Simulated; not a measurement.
Timings for C8H8O: r²SCAN and B3LYP

C8H8O (SMILES C=COc1ccccc1) has 17 atoms, and is taken here as neutral and with spin multiplicity 3, which need not be its ground state. A run at the B3LYP-D4/def2-TZVP level (327 basis functions) finished in 2.3 min, on 4 threads of an Intel Xeon at 2.5 GHz (Skylake/Cascade Lake). Every run below took under five minutes.

Neighbour distances: C–O 1.37 Å, C–C 1.32 to 1.39 Å, C–H 1.08 Å. Single point with forces, run with an electronic-structure code. Settings: def2-TZVP (327 functions); unrestricted. B3LYP-D4 took 2.3 min on 4 threads of an Intel Xeon at 2.5 GHz (Skylake/Cascade Lake). Result: energy −384.88164 hartree, dipole 1.00 D.

Another geometry was used too. Neighbour distances: C–O 1.36 to 1.37 Å, C–C 1.32 to 1.39 Å, C–H 1.07 to 1.08 Å. Single point, run with an electronic-structure code. Settings: def2-SVP (166 functions); unrestricted; no search from other starts. r²SCAN-D4 took 4.8 s on 4 threads of an Intel Xeon Platinum 8488C (Sapphire Rapids). Result: energy −384.20653 hartree.

The B3LYP-D4/def2-TZVP run was launched with:
    dft run input.yaml --threads 4 --pin off --max-ram 11264MiB --backend cpu --events-out ev --progress --plain --runs-dir out

Times are wall-clock times, each measured once on a host shared with other jobs, which makes it rough. The times of the program are those of a development build of December 2026. Unless noted, its times include a search for a lower state from other starts. Results belong to these settings; their convergence is not shown here.
